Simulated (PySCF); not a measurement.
# How long does B3LYP take for C5H5ClF2?

C5H5ClF2 (SMILES C#CCC(F)(F)CCl) has 13 atoms, and is taken here as neutral and with spin multiplicity 1. A TDDFT calculation at the B3LYP/def2-SVPD level (213 basis functions) took 39 s in PySCF, on 1 thread of an Intel Xeon Platinum 8259CL (Cascade Lake). Every run below took under a minute.

Neighbour distances: C–Cl 1.77 Å, C–F 1.36 to 1.37 Å, C–C 1.20 to 1.53 Å, C–H 1.05 to 1.09 Å. NMR calculation, run with PySCF 2.14.0 (with in-house routines). Settings: pcSseg-1 (168 functions); density fitting. PBE0 took 51 s on 1 thread of an Intel Xeon at 2.5 GHz. Result: mean C shielding 113.0 ppm, mean H shielding 28.50 ppm, HOMO–LUMO gap 8.70 eV.

Another geometry was used too. Neighbour distances: C–Cl 1.79 Å, C–F 1.31 to 1.39 Å, C–C 1.21 to 1.55 Å, C–H 1.09 to 1.18 Å. TDDFT calculation with polarisability, computed with PySCF 2.14.0 (with in-house routines). Settings: def2-SVPD (213 functions); density fitting. B3LYP (5 singlets and 2 triplets) took 39 s on 1 thread of an Intel Xeon Platinum 8259CL (Cascade Lake). Result: lowest singlet excitation 6.27 eV, HOMO–LUMO gap 7.68 eV.

Each time is the wall time of a single run on a host shared with other jobs, which makes it rough. The results hold for the settings shown, and need not be converged.
